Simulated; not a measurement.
C2H4SSi at 11 levels of theory: results, times and hardware

C2H4SSi (SMILES [SiH3]C1=CS1) has 8 atoms, and is taken here as neutral and with spin multiplicity 1. A run at the CCSD(T)/def2-TZVPP level (202 basis functions) finished in 65 s, on 2 threads of an Arm Neoverse V1. Every run below took under five minutes.

Neighbour distances include: C–S 1.79 to 1.90 Å, Si–C 1.83 Å, C–C 1.28 Å, Si–H 1.48 Å. The geometry need not be a minimum. Single points, computed with an electronic-structure code.

Method        Basis                       Energy (hartree)  Correlation energy (hartree)  HOMO–LUMO gap (eV)  Wall time  Hardware                    Notes
BLYP-D4       def2-TZVPP (202 functions)  −766.23633        –                             2.45                2.3 s      2 threads, Arm Neoverse V1
revPBE-D4     def2-TZVPP (202 functions)  −766.12751        –                             2.47                2.4 s      2 threads, Arm Neoverse V1
B97M-V        def2-TZVPP (202 functions)  −766.08471        –                             2.89                11 s       2 threads, Arm Neoverse V1
r²SCAN-D4     def2-TZVPP (202 functions)  −766.15578        –                             –                   3.9 s      2 threads, Arm Neoverse V2
CAM-B3LYP-D4  def2-TZVPP (202 functions)  −766.23008        –                             7.03                3.8 s      2 threads, Arm Neoverse V1
HSE06-D4      def2-TZVPP (202 functions)  −765.88448        –                             3.76                3.5 s      2 threads, Arm Neoverse V1
PBE0-D4       def2-TZVPP (202 functions)  −765.90334        –                             4.54                3.3 s      2 threads, Arm Neoverse V1
PBE-QIDH      def2-TZVPP (202 functions)  −765.71119        –                             –                   6.5 s      2 threads, Arm Neoverse V1  12 frozen orbitals
MP2           def2-QZVPP (374 functions)  −765.15891        −0.65259                      –                   25 s       2 threads, Arm Neoverse V1  12 frozen orbitals
RPA@PBE       def2-TZVPP (202 functions)  −765.46810        −1.03495                      –                   5.5 s      2 threads, Arm Neoverse V1  12 frozen orbitals
CCSD(T)       def2-TZVPP (202 functions)  −765.16279        −0.68041                      –                   65 s       2 threads, Arm Neoverse V1  12 frozen orbitals

On like hardware and at like settings, PBE-QIDH/def2-TZVPP took about 2.8 times as long as BLYP-D4/def2-TZVPP, RPA@PBE/def2-TZVPP about 2.4 times and CCSD(T)/def2-TZVPP about 28 times. No ratio to BLYP-D4/def2-TZVPP is drawn for r²SCAN-D4/def2-TZVPP or MP2/def2-QZVPP, since the runs differ in hardware or settings.

The CCSD(T)/def2-TZVPP run was launched with:
    dft run in.yaml --threads 2 --pin off --events-out ev --progress --plain --max-ram 4352MiB

Times are wall-clock times, each measured once on a shared host, where other jobs can slow it. The program was a development build of December 2026, and later builds may differ in speed. Unless noted, its times include a search for a lower state from other starts. Results belong to these settings; their convergence is not shown here.
